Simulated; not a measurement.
Si2HF2: results and run times by method

Si2HF2 has 5 atoms, and is taken here with a charge of −1 and with spin multiplicity 1. A run at the CAM-B3LYP-D4/def2-SVPD level (102 basis functions) needed 2.1 s, on 1 thread of an Intel Xeon 6975P-C (Granite Rapids). Every run below took under ten seconds.

Neighbour distances: Si–Si 2.20 Å, Si–F 1.69 Å, Si–H 1.50 Å. No bond of normal length joins F and Si2HF, which come within 2.42 Å. Single point with forces, run with an electronic-structure code. Settings: def2-SVPD (102 functions). CAM-B3LYP-D4 took 2.1 s on 1 thread of an Intel Xeon 6975P-C (Granite Rapids). Result: energy −778.94251 hartree.

Another geometry was used too. Neighbour distances: Si–Si 2.20 Å, Si–F 1.67 Å, Si–H 1.49 Å. No bond of normal length joins F and Si2HF, which come within 2.39 Å. Single point with forces, computed with an electronic-structure code. Settings: def2-SVPD (102 functions). HF took 2.8 s on 1 thread of an Arm Neoverse N1. Result: energy −776.97586 hartree.

The CAM-B3LYP-D4 run was launched with:
    dft run input.yaml --threads 1 --pin off --max-ram 2560MiB --backend cpu --events-out ev --progress --plain --runs-dir out

Each time is the wall time of a single run on a host shared with other jobs, which makes it rough. The times of the program are those of a development build of December 2026. Unless noted, its times include a search for a lower state from other starts. The results hold for the settings shown, and need not be converged.
